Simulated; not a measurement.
Timings for Te4: PBE, CCSD(T) and more

Te4 has 4 atoms, and is taken here as neutral and with spin multiplicity 3, which need not be its ground state. A run at the CCSD(T)/def2-SVP level (104 basis functions) needed 54 s, on 4 threads of an Arm Neoverse N1, building on an earlier run. Every run below took under a minute.

Neighbour distances: Te–Te 2.82 Å. Single points, computed with an electronic-structure code. Settings: unrestricted; no search from other starts; core potential; started from an earlier run. Hardware for each run: 4 threads of an Arm Neoverse N1.

Method     Basis                      Energy (hartree)  Correlation energy (hartree)  Wall time  Notes
PBE-D4     def2-TZVP (200 functions)  −1072.18378       –                             8.0 s
B97M-V     def2-TZVP (200 functions)  −1072.12806       –                             32 s
r²SCAN-D4  def2-TZVP (200 functions)  −1072.60779       –                             18 s
PBE0-D4    def2-TZVP (200 functions)  −1072.23392       –                             19 s
B2PLYP     def2-TZVP (200 functions)  −1071.47480       –                             27 s       16 frozen orbitals
MP2        def2-TZVP (200 functions)  −1069.89369       −1.83986                      58 s       16 frozen orbitals
CCSD(T)    def2-SVP (104 functions)   −1068.52997       −0.52159                      54 s       16 frozen orbitals

No ratio to PBE-D4/def2-TZVP is drawn for the higher levels, because of different settings or a start from an earlier run.

The CCSD(T)/def2-SVP run was launched with:
    dft run in.yaml --threads 4 --pin off --events-out ev --progress --plain --max-ram 8704MiB

Times are wall-clock times, each measured once on a shared host, where other jobs can slow it. The times of the program are those of a development build of December 2026. The results hold for the settings shown, and need not be converged.
